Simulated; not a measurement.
# The cost of calculations on Mg2H

Mg2H has 3 atoms, and is taken here with a charge of −1 and with spin multiplicity 5, which need not be its ground state. A run at the CCSDT(Q)/aug-cc-pVDZ level (63 basis functions) took 32 s, on 1 thread of an Arm Neoverse V2. Every run below took under five minutes.

Neighbour distances: Mg–Mg 2.84 Å, Mg–H 1.85 Å. Single points, computed with an electronic-structure code. Settings: unrestricted. Each run used 1 thread of an Arm Neoverse V2.

| Method | Basis | Energy (hartree) | Correlation energy (hartree) | Wall time | Notes |
| --- | --- | --- | --- | --- | --- |
| PBE | aug-cc-pVDZ (63 functions) | −400.42468 | – | 21 s |  |
| B97M-V | aug-cc-pVDZ (63 functions) | −400.58379 | – | 2.4 min |  |
| r²SCAN | aug-cc-pVDZ (63 functions) | −400.62835 | – | 39 s | also forces |
| HF | aug-cc-pVDZ (63 functions) | −399.74580 | – | 2.9 s |  |
| B3LYP | aug-cc-pVDZ (63 functions) | −400.70708 | – | 38 s |  |
| BHLYP | aug-cc-pVDZ (63 functions) | −400.65899 | – | 17 s |  |
| ωB97M-V | aug-cc-pVDZ (63 functions) | −400.62058 | – | 97 s | also forces |
| B2PLYP | aug-cc-pVDZ (63 functions) | −400.42959 | – | 21 s | 10 frozen orbitals |
| MP2 | def2-SVPD (50 functions) | −399.66122 | −0.06040 | 0.51 s | 2 frozen orbitals |
| RPA@PBE | aug-cc-pVDZ (63 functions) | −399.88253 | −0.15143 | 28 s | 10 frozen orbitals |
| CCSD(T) | aug-cc-pVDZ (63 functions) | −399.81457 | −0.06877 | 13 s | 10 frozen orbitals; also forces |
| CCSDT(Q) | aug-cc-pVDZ (63 functions) | −399.81562 | −0.06981 | 32 s | 10 frozen orbitals |

No ratio to PBE/aug-cc-pVDZ is drawn for the higher levels, because of different settings or searches for a lower state. The highest filled level lies above zero in at least one run, where the extra charge is then held only by the finite basis. CCSDT(Q)/aug-cc-pVDZ lies 1.05 millihartree below CCSD(T)/aug-cc-pVDZ.

The CCSDT(Q)/aug-cc-pVDZ run was launched with `dft run in.yaml --threads 1 --pin off --events-out ev --progress --plain --max-ram 2393MiB`.

Each time is the wall time of a single run on a shared host, where other jobs can slow it. The times of the program are those of a development build of December 2026. Unless noted, its times include a search for a lower state from other starts. The results hold for the settings shown, and need not be converged.
